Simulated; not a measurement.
# What PBE and CCSD(T) cost for CH5BO2

CH5BO2 has 9 atoms, and is taken here as neutral and with spin multiplicity 1. A run at the CCSD(T)/def2-TZVPP level (194 basis functions) took 45 s, on 2 threads of an Intel Xeon Platinum 8259CL (Cascade Lake).

Neighbour distances include: C–O 1.45 Å, B–O 1.38 to 1.59 Å, B–C 1.63 Å, O–H 0.96 to 1.19 Å. The geometry comes from a search for a transition state. Single points, computed with an electronic-structure code. Each one ran with 2 threads of an Intel Xeon Platinum 8259CL (Cascade Lake).

| Method | Basis | Energy (hartree) | Correlation energy (hartree) | HOMO–LUMO gap (eV) | Wall time | Notes |
| --- | --- | --- | --- | --- | --- | --- |
| LDA | def2-TZVPP (194 functions) | −214.73160 | – | – | 1.1 s |  |
| PBE-D4 | def2-TZVPP (194 functions) | −216.21443 | – | – | 1.9 s |  |
| B97M-V | def2-TZVPP (194 functions) | −216.42198 | – | – | 7.5 s |  |
| r²SCAN-D4 | def2-TZVPP (194 functions) | −216.34745 | – | – | 3.2 s |  |
| HF | STO-3G (25 functions) | −212.27191 | – | – | 0.15 s |  |
| B3LYP-D4 | def2-TZVPP (194 functions) | −216.47295 | – | – | 2.5 s |  |
| PBE0-D4 | def2-TZVPP (194 functions) | −216.21926 | – | 7.85 | 2.4 s |  |
| ωB97M-V | def2-TZVPP (194 functions) | −216.37614 | – | – | 7.0 s |  |
| PBE-QIDH | def2-TZVPP (194 functions) | −216.18257 | – | – | 4.6 s | 4 frozen orbitals |
| MP2 | def2-QZVPP (378 functions) | −216.06228 | −0.84488 | – | 18 s | 4 frozen orbitals |
| RPA@PBE | def2-TZVPP (194 functions) | −216.40115 | −1.23959 | – | 4.7 s | 4 frozen orbitals |
| CCSD(T) | def2-TZVPP (194 functions) | −216.04456 | −0.83739 | – | 45 s | 4 frozen orbitals |

With matching settings and hardware, PBE-QIDH/def2-TZVPP took about 2.5 times as long as PBE-D4/def2-TZVPP, RPA@PBE/def2-TZVPP about 2.5 times and CCSD(T)/def2-TZVPP about 24 times. No ratio to PBE-D4/def2-TZVPP is drawn for MP2/def2-QZVPP, since the runs differ in settings.

The CCSD(T)/def2-TZVPP run was launched with `dft run in.yaml --threads 2 --pin off --events-out ev --progress --plain --max-ram 4352MiB`.

Times are wall-clock times, each measured once on a host shared with other jobs, which makes it rough. The times of the program are those of a development build of December 2026. Unless noted, its times include a search for a lower state from other starts. Results belong to these settings; their convergence is not shown here.
